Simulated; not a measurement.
# CH6NO3Ta: results and run times by method

CH6NO3Ta has 12 atoms, and is taken here with a charge of −1 and with spin multiplicity 2. A run at the PBE0-D4/def2-TZVPD level (291 basis functions) needed 29 s, on 4 threads of an AMD EPYC 7R43 (Zen 3). Every run below took under a minute.

Neighbour distances include: Ta–O 1.93 to 1.95 Å, Ta–N 1.79 Å, C–N 1.42 Å, O–H 0.97 Å. Single points, computed with an electronic-structure code. Settings: def2-TZVPD (291 functions); unrestricted; no search from other starts; core potential. Each run used 4 threads of an AMD EPYC 7R43 (Zen 3).

| Method | Energy (hartree) | Wall time | Notes |
| --- | --- | --- | --- |
| PBE-D4 | −379.19415 | 9.0 s | started from an earlier run |
| revPBE-D4 | −379.49039 | 9.0 s | started from an earlier run |
| PBE0-D4 | −379.13174 | 29 s |  |

No ratio to PBE-D4 is drawn for PBE0-D4, since the runs differ in settings. The highest filled level lies above zero in at least one run, where the extra charge is then held only by the finite basis.

The PBE0-D4 run was launched with `dft run in.yaml --threads 4 --pin off --events-out ev --progress --plain --max-ram 4787MiB`.

Times are wall-clock times, each measured once on a host shared with other jobs, which makes it rough. The program was a development build of December 2026, and later builds may differ in speed. Results belong to these settings; their convergence is not shown here.
